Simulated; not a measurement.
# The cost of calculations on CH5ClZn

CH5ClZn has 8 atoms, and is taken here as neutral and with spin multiplicity 1. A run at the CCSD(T)/def2-TZVPP level (207 basis functions) finished in 84 s, on 4 threads of an Arm Neoverse N1.

Neighbour distances: Zn–C 1.94 Å, Zn–H 1.56 Å, Cl–H 1.30 Å, C–H 1.09 Å. No bond of normal length joins CH4Zn and HCl, which come within 1.71 Å. The geometry need not be a minimum. Single points, run with an electronic-structure code. Hardware for each run: 4 threads of an Arm Neoverse N1.

| Method | Basis | Energy (hartree) | Correlation energy (hartree) | HOMO–LUMO gap (eV) | Wall time | Notes |
| --- | --- | --- | --- | --- | --- | --- |
| BLYP-D4 | def2-TZVPP (207 functions) | −2280.78880 | – | – | 2.3 s |  |
| PBE-D4 | def2-TZVPP (207 functions) | −2280.21061 | – | – | 2.0 s |  |
| B97M-V | def2-TZVPP (207 functions) | −2280.25235 | – | – | 11 s |  |
| r²SCAN-D4 | def2-TZVPP (207 functions) | −2280.65321 | – | – | 4.8 s |  |
| HF | STO-3G (37 functions) | −2252.00884 | – | – | 0.95 s |  |
| B3LYP-D4 | def2-TZVPP (207 functions) | −2280.80854 | – | – | 3.2 s |  |
| PBE0-D4 | def2-TZVPP (207 functions) | −2280.27369 | – | 7.36 | 3.4 s |  |
| ωB97M-V | def2-TZVPP (207 functions) | −2280.56611 | – | – | 10 s |  |
| PBE-QIDH | def2-TZVPP (207 functions) | −2279.93542 | – | – | 5.5 s | 15 frozen orbitals |
| MP2 | def2-QZVPP (377 functions) | −2279.12434 | −0.98288 | – | 17 s | 15 frozen orbitals |
| RPA@PBE | def2-TZVPP (207 functions) | −2279.36690 | −1.34049 | – | 4.8 s | 15 frozen orbitals |
| CCSD(T) | def2-TZVPP (207 functions) | −2279.02216 | −0.93705 | – | 84 s | 15 frozen orbitals |

On like hardware and at like settings, PBE-QIDH/def2-TZVPP took about 2.7 times as long as PBE-D4/def2-TZVPP, RPA@PBE/def2-TZVPP about 2.3 times and CCSD(T)/def2-TZVPP about 41 times. No ratio to PBE-D4/def2-TZVPP is drawn for MP2/def2-QZVPP, since the runs differ in settings.

The CCSD(T)/def2-TZVPP run was launched with `dft run in.yaml --threads 4 --pin off --events-out ev --progress --plain --max-ram 9574MiB`.

Times are wall-clock times, each measured once on a host shared with other jobs, which makes it rough. The program was a development build of December 2026, and later builds may differ in speed. Unless noted, its times include a search for a lower state from other starts. The results hold for the settings shown, and need not be converged.
